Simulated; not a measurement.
Timings for C2H6BrNSi: PBEsol and revPBE0

C2H6BrNSi has 11 atoms, and is taken here with a charge of −1 and with spin multiplicity 2. A run at the revPBE0/def2-mTZVP level (133 basis functions) needed 2.0 s, on 4 threads of an Intel Xeon 6975P-C (Granite Rapids).

Neighbour distances include: Si–Br 2.22 Å, Si–N 1.74 Å, Si–C 1.85 Å, C–N 1.26 Å. Single point, computed with an electronic-structure code. Settings: def2-mTZVP (133 functions); unrestricted. revPBE0 took 2.0 s on 4 threads of an Intel Xeon 6975P-C (Granite Rapids). Result: energy −2997.99752 hartree.

Another geometry was used too. Neighbour distances include: Si–Br 2.47 Å, Si–N 1.62 Å, Si–C 1.73 Å, C–N 1.33 Å. The geometry need not be a minimum. Single point with forces, computed with an electronic-structure code. Settings: def2-SVP (122 functions); unrestricted; density fitting. PBEsol took 2.5 s on 4 threads of an Intel Xeon 6975P-C (Granite Rapids). Result: energy −2994.21230 hartree.

The revPBE0/def2-mTZVP run was launched with:
    dft run in.yaml --threads 4 --pin off --events-out ev --progress --plain --max-ram 10444MiB

Each time is the wall time of a single run on a host shared with other jobs, which makes it rough. The program was a development build of December 2026, and later builds may differ in speed. Unless noted, its times include a search for a lower state from other starts. Results belong to these settings; their convergence is not shown here.
